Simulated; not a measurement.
# Zn48HO47Cl: results and run times by method

The system is a supercell of composition Zn48HO47Cl. A run at the HSE06 level (97 atoms, 1×1×1 shifted k mesh) took 37 s, on one NVIDIA GB200 GPU and 8 threads of an Arm Neoverse V2. Every run below took under a minute.

Cell: 97 atoms, edges of 9.690, 11.189 and 10.429 Å, angles of 90°, 11.66 Å³ per atom. Single point with forces, populations and analysis of states, run with an electronic-structure code. Settings: plane waves to 420 eV with PAW; a 1×1×1 shifted k mesh; no spin polarisation; symmetry off. HSE06 took 37 s on one NVIDIA GB200 GPU and 8 threads of an Arm Neoverse V2. Result: gap 2.01 eV, largest force 0.255 eV/Å.

Starting cell: 97 atoms, edges of 9.690, 11.189 and 10.429 Å, angles of 90°, 11.66 Å³ per atom. Its atoms' positions may differ from those above. Relaxation of the atoms, computed with an electronic-structure code. Further output: populations. Settings: plane waves to 420 eV with PAW; a 1×1×1 shifted k mesh; no spin polarisation; symmetry off. PBEsol took 6.7 s on one NVIDIA GB200 GPU and 8 threads of an Arm Neoverse V2. Result: gap 0.92 eV.

The HSE06 run was launched with `dft run in.yaml --threads 8 --pin off --max-ram 118750MiB --runs-dir r --events-out ev --progress --plain --backend cuda --devices 0, --max-vram 170GiB`.

Each time is the wall time of a single run on a shared host, where other jobs can slow it. Other jobs may have used the GPU too. The times of the program are those of a development build of December 2026. Gaps lie between the cell's highest filled and lowest empty level on the k mesh. Results belong to these settings; their convergence is not shown here.
